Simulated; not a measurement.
# Timings for Ga2PBr3: PBE, PBE-QIDH and more

Ga2PBr3 has 6 atoms, and is taken here with a charge of +1 and with spin multiplicity 2. A run at the PBE-QIDH/def2-SVP level (178 basis functions) needed 17 s, on 4 threads of an Arm Neoverse V2, building on an earlier run. Every run below took under a minute.

Neighbour distances: Ga–Br 2.27 to 2.54 Å, Ga–Ga 2.84 Å, Ga–P 2.21 Å. Single points, computed with an electronic-structure code. Settings: def2-SVP (178 functions); unrestricted; no search from other starts. Each one ran with 4 threads of an Arm Neoverse V2.
- PBE-D4 (started from an earlier run): 5.0 s; energy −11910.02612 hartree
- PBE0-D4: 11 s; energy −11910.39375 hartree
- PBE-QIDH (50 frozen orbitals; started from an earlier run): 17 s; energy −11908.61726 hartree

No ratio to PBE-D4 is drawn for PBE0-D4 or PBE-QIDH, because of different settings or a start from an earlier run.

The PBE-QIDH run was launched with `dft run in.yaml --threads 4 --pin off --events-out ev --progress --plain --max-ram 4787MiB`.

Times are wall-clock times, each measured once on a host shared with other jobs, which makes it rough. The times of the program are those of a development build of December 2026. Results belong to these settings; their convergence is not shown here.
